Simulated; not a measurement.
# GeSiH4O2 at 5 levels of theory: results, times and hardware

GeSiH4O2 has 8 atoms, and is taken here with a charge of −1 and with spin multiplicity 2. A run at the MP2/def2-SVP level (98 basis functions) needed 3.6 s, on 1 thread of an Intel Xeon Platinum 8259CL (Cascade Lake).

Neighbour distances: Ge–O 1.87 to 1.97 Å, Si–O 1.63 Å, Si–H 1.51 to 1.52 Å, O–H 0.97 Å. Single points, run with an electronic-structure code. Settings: def2-SVP (98 functions); unrestricted. Each run used 1 thread of an Intel Xeon Platinum 8259CL (Cascade Lake).
- PBE: 4.2 s; energy −2518.33165 hartree
- r²SCAN: 7.5 s; energy −2518.85548 hartree
- HF: 3.6 s; energy −2515.94847 hartree
- B3LYP: 6.3 s; energy −2519.02889 hartree
- MP2 (16 frozen orbitals): 3.6 s; energy −2516.63841 hartree, correlation energy −0.68994 hartree

No ratio to PBE is drawn for r²SCAN, B3LYP or MP2, because of searches for a lower state.

The MP2 run was launched with `dft run job.yaml --threads 1 --pin off --max-ram 3480MiB --events-out events.jsonl --progress --plain --runs-dir runs`.

Times are wall-clock times, each measured once on a shared host, where other jobs can slow it. The program was a development build of December 2026, and later builds may differ in speed. Unless noted, its times include a search for a lower state from other starts. Results belong to these settings; their convergence is not shown here.
